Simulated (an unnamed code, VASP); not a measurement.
# Timings for La15GaO23: PBE, HSE06 and more

The system is a supercell of composition La15GaO23 with a charge of +2 per cell. A run at the HSE06 level (39 atoms, 1×1×1 shifted k mesh) finished in 1.7 min in the unnamed code, on 8 threads of an Intel Xeon Platinum 8488C (Sapphire Rapids).

Cell: 39 atoms, edges of 7.881, 7.881 and 12.376 Å, angles of 90°, 90° and 120°, 17.07 Å³ per atom. Single points with forces, computed with the unnamed code. Settings: no spin polarisation. Each one ran with 8 threads of an Intel Xeon Platinum 8488C (Sapphire Rapids).

| Method | Basis | k mesh | Gap (eV) | Largest force (eV/Å) | Wall time |
| --- | --- | --- | --- | --- | --- |
| LDA | PAW (an earlier set), 420 eV | 1×1×1 shifted | 3.16 | 0.301 | 7.6 s |
| PBE | PAW (an earlier set), 420 eV | 2×2×2 shifted | 3.21 | 0.185 | 23 s |
| r²SCAN | PAW (an earlier set), 500 eV | 1×1×1 shifted | 3.65 | 0.402 | 13 s |
| HSE06 | PAW (an earlier set), 420 eV | 1×1×1 shifted | 4.69 | 0.432 | 1.7 min |

On like hardware and at like settings, HSE06 took about 14 times as long as LDA. No ratio to LDA is drawn for r²SCAN, since the runs differ in settings. The gap is 1.53 eV wider with HSE06 than with LDA.

Cell: 39 atoms, edges of 7.881, 7.881 and 12.376 Å, angles of 90°, 90° and 120°, 17.07 Å³ per atom. Its atoms' positions may differ from those above. Single point with forces, stress and fields on a grid, run with VASP 6.6.1. Settings: plane waves to 580 eV with PAW (Ga_d, La, O); a 1×1×1 k mesh; no spin polarisation; r²SCANh (PRECFOCK = Fast) on one NVIDIA H100 GPU and 1 MPI rank on an AMD EPYC 7R13 (Zen 3). Result: largest force 0.337 eV/Å.

The HSE06 run was launched with `dft run input.yaml --threads 8 --pin off --max-ram 19783MiB --backend cpu --events-out ev --progress --plain --runs-dir out`.

Each time is the wall time of a single run on a shared host, where other jobs can slow it. The unnamed code was a development build of December 2026, and later builds may differ in speed. Gaps lie between the cell's highest filled and lowest empty level on the k mesh. The 1×1×1 mesh is coarse, and a denser one would cost more. Results belong to these settings; their convergence is not shown here.
